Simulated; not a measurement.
C2HNSe: results and run times by method

C2HNSe (SMILES [C-]#[N+]C=[Se]) has 5 atoms, and is taken here as neutral and with spin multiplicity 1. A run at the CCSD(T)/def2-TZVPP level (155 basis functions) took 80 s, on 1 thread of an AMD EPYC 7R43 (Zen 3). Every run below took under five minutes.

Neighbour distances: C–Se 1.75 Å, C–N 1.18 to 1.36 Å, C–H 1.10 Å. Single points, run with an electronic-structure code. Each run used 1 thread of an AMD EPYC 7R43 (Zen 3).

Method   Basis                       Energy (hartree)  Correlation energy (hartree)  HOMO–LUMO gap (eV)  Dipole (D)  Wall time  Notes
PBE0     def2-TZVPD (177 functions)  −2532.63632       –                             3.50                2.08        11 s       also forces
CCSD(T)  def2-TZVPP (155 functions)  −2531.37570       −0.79474                      –                   –           80 s       12 frozen orbitals

No ratio is drawn from the two times, since the runs differ in settings.

Another geometry was used too. Neighbour distances: C–Se 1.76 Å, C–N 1.17 to 1.33 Å, C–H 1.09 Å. Single point, computed with an electronic-structure code. Settings: def2-SVP (79 functions); no search from other starts. r²SCAN-D4 took 2.1 s on 1 thread of an AMD EPYC 7R43 (Zen 3). Result: energy −2532.55463 hartree.

The CCSD(T)/def2-TZVPP run was launched with:
    dft run input.yaml --threads 1 --pin off --max-ram 2610MiB --events-out events.jsonl --progress --plain --runs-dir runs

Each time is the wall time of a single run on a host shared with other jobs, which makes it rough. The program was a development build of December 2026, and later builds may differ in speed. Unless noted, its times include a search for a lower state from other starts. The results hold for the settings shown, and need not be converged.
